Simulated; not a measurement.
# C7H4N2O: results and run times by method

C7H4N2O (SMILES C#Cc1cc(C=O)ncn1) has 14 atoms, and is taken here as neutral and with spin multiplicity 1. A run at the CCSD(T)/def2-SVP level (160 basis functions) needed 3.3 min, on 2 threads of an Intel Xeon at 2.5 GHz (Skylake/Cascade Lake). Every run below took under five minutes.

Neighbour distances: C–O 1.21 Å, C–N 1.33 to 1.35 Å, C–C 1.22 to 1.50 Å, C–H 1.08 to 1.12 Å. Single points, computed with an electronic-structure code. Each one ran with 2 threads of an Intel Xeon at 2.5 GHz (Skylake/Cascade Lake).
- MP2 (def2-TZVPP, 366 functions; 10 frozen orbitals): 68 s; energy −452.93091 hartree, correlation energy −1.67953 hartree
- CCSD(T) (def2-SVP, 160 functions; 10 frozen orbitals): 3.3 min; energy −452.21202 hartree, correlation energy −1.47325 hartree

No cost ratio is given, since the runs differ in settings.

Another geometry was used too. Neighbour distances: C–O 1.20 Å, C–N 1.32 to 1.33 Å, C–C 1.20 to 1.48 Å, C–H 1.05 to 1.10 Å. Single point, computed with an electronic-structure code. Settings: def2-SVP (160 functions); no search from other starts. r²SCAN-D4 took 7.5 s on 2 threads of an Intel Xeon at 2.5 GHz (Skylake/Cascade Lake). Result: energy −453.19927 hartree, HOMO–LUMO gap 2.89 eV.

The CCSD(T)/def2-SVP run was launched with `dft run input.yaml --threads 2 --pin off --max-ram 5220MiB --events-out events.jsonl --progress --plain --runs-dir runs`.

Times are wall-clock times, each measured once on a shared host, where other jobs can slow it. The times of the program are those of a development build of December 2026. Unless noted, its times include a search for a lower state from other starts. Results belong to these settings; their convergence is not shown here.
